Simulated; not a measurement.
# Cs2ICl6F: results and run times by method

The system is a crystal of composition Cs2ICl6F. A run at the r²SCAN level (10 atoms, 6×6×6 k mesh) needed 6.0 min, on 2 threads of an AMD EPYC (Zen 3). Every run below took under ten minutes.

Cell: 10 atoms, space group Fm-3m, edges of 7.568 Å, angles of 60°, 30.65 Å³ per atom. Single points with forces, stress, bands on a path, DOS, Bader charges and populations, run with an electronic-structure code. Settings: a 6×6×6 k mesh; no spin polarisation. Each one ran with 2 threads of an AMD EPYC (Zen 3).
- LDA (plane waves to 420 eV with PAW): 3.5 min; gap 1.10 eV, pressure −3.2 GPa, largest force 0.115 eV/Å
- PBE (plane waves to 420 eV with PAW; also fields on a grid): 3.8 min; gap 1.11 eV, pressure 0.0 GPa, largest force 0.003 eV/Å
- r²SCAN (plane waves to 500 eV with PAW; also fields on a grid): 6.0 min; gap 1.23 eV, pressure −1.1 GPa, largest force 0.074 eV/Å

No ratio to PBE is drawn for r²SCAN, since the runs differ in settings.

The r²SCAN run was launched with `dft run input.yaml --threads 2 --pin off --max-ram 5120MiB --backend cpu --events-out ev --progress --plain --runs-dir out`.

Times are wall-clock times, each measured once on a shared host, where other jobs can slow it. The times of the program are those of a development build of December 2026. Gaps are read on the k mesh, which can miss the band edges. The results hold for the settings shown, and need not be converged.
